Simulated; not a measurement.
# Timings for ZnAlH2OI: PBE, CCSD(T) and more

ZnAlH2OI has 6 atoms, and is taken here with a charge of +1 and with spin multiplicity 2. A run at the CCSD(T)/def2-TZVPP level (215 basis functions) finished in 65 s, on one NVIDIA H100 GPU and 2 threads of an AMD EPYC 7R13 (Zen 3). Every run below took under five minutes.

Neighbour distances include: Al–I 2.51 Å, Zn–Al 2.48 Å, Al–O 1.70 Å, Zn–H 1.56 Å. Single points, computed with an electronic-structure code. Settings: unrestricted; core potential.

| Method | Basis | Energy (hartree) | Correlation energy (hartree) | Wall time | Hardware | Notes |
| --- | --- | --- | --- | --- | --- | --- |
| PBE-D4 | def2-TZVPP (215 functions) | −2395.30906 | – | 13 s | 2 threads, AMD EPYC 7R13 (Zen 3) |  |
| r²SCAN-D4 | def2-TZVPP (215 functions) | −2395.83581 | – | 23 s | 2 threads, AMD EPYC 7R13 (Zen 3) |  |
| B3LYP-D4 | def2-TZVPP (215 functions) | −2395.97111 | – | 24 s | 2 threads, AMD EPYC 7R13 (Zen 3) |  |
| PBE0-D4 | def2-TZVPP (215 functions) | −2395.36534 | – | 18 s | 2 threads, AMD EPYC 7R13 (Zen 3) |  |
| ωB97M-V | def2-TZVPP (215 functions) | −2395.62980 | – | 70 s | 2 threads, AMD EPYC 7R13 (Zen 3) |  |
| B2PLYP | def2-TZVPP (215 functions) | −2395.17908 | – | 28 s | 2 threads, AMD EPYC 7R13 (Zen 3) | 19 frozen orbitals |
| MP2 | def2-QZVPP (369 functions) | −2393.83298 | −1.51755 | 25 s | 1 × NVIDIA H100 + 2 threads, AMD EPYC 7R13 (Zen 3) | 19 frozen orbitals |
| CCSD(T) | def2-TZVPP (215 functions) | −2393.52647 | −1.26407 | 65 s | 1 × NVIDIA H100 + 2 threads, AMD EPYC 7R13 (Zen 3) | 19 frozen orbitals |

No ratio to PBE-D4/def2-TZVPP is drawn for the higher levels, because of different hardware or settings or searches for a lower state.

The CCSD(T)/def2-TZVPP run was launched with `dft run in.yaml --threads 2 --pin off --events-out ev --progress --plain --max-ram 32768MiB --backend cuda --devices 0, --max-vram 18GiB`.

Each time is the wall time of a single run on a shared host, where other jobs can slow it. Other jobs may have used the GPU too. The program was a development build of December 2026, and later builds may differ in speed. Unless noted, its times include a search for a lower state from other starts. The results hold for the settings shown, and need not be converged.
